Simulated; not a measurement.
# How long does HSE06 take for Hf31BiO64?

The system is a supercell of composition Hf31BiO64. A run at the HSE06 level (96 atoms, 1×1×1 shifted k mesh) needed 1.8 min, on one NVIDIA H100 GPU and 11 threads of an AMD EPYC 7R13 (Zen 3). Every run below took under five minutes.

Cell: 96 atoms, edges of 10.192, 10.353 and 10.541 Å, angles of 90°, 99.6° and 90°, 11.42 Å³ per atom. Single points with forces, populations and analysis of states, computed with an electronic-structure code. Settings: a 1×1×1 shifted k mesh; spin-polarised; symmetry off.
- PBE (plane waves to 420 eV with PAW): 11 s on one NVIDIA H100 GPU and 4 threads of an AMD EPYC 7R13 (Zen 3); gap 0.26 eV, largest force 0.121 eV/Å, net moment 1.00 μB
- r²SCAN (plane waves to 500 eV with PAW): 17 s on one NVIDIA H100 GPU and 4 threads of an AMD EPYC 7R13 (Zen 3); gap 0.47 eV, largest force 0.200 eV/Å, net moment 1.00 μB
- HSE06 (plane waves to 420 eV with PAW; also fields on a grid): 1.8 min on one NVIDIA H100 GPU and 11 threads of an AMD EPYC 7R13 (Zen 3); gap 1.15 eV, largest force 0.442 eV/Å, net moment 1.00 μB

No ratio to PBE is drawn for r²SCAN or HSE06, since the runs differ in hardware or settings. The gap is 0.89 eV wider with HSE06 than with PBE.

The HSE06 run was launched with `dft run in.yaml --threads 11 --pin off --max-ram 154850MiB --runs-dir r --events-out ev --progress --plain --backend cuda --devices 0, --max-vram 75GiB`.

Each time is the wall time of a single run on a host shared with other jobs, which makes it rough. Other jobs may have used the GPU too. The program was a development build of December 2026, and later builds may differ in speed. With spin, its times can include a search for a lower state. Gaps lie between the cell's highest filled and lowest empty level on the k mesh. The results hold for the settings shown, and need not be converged.
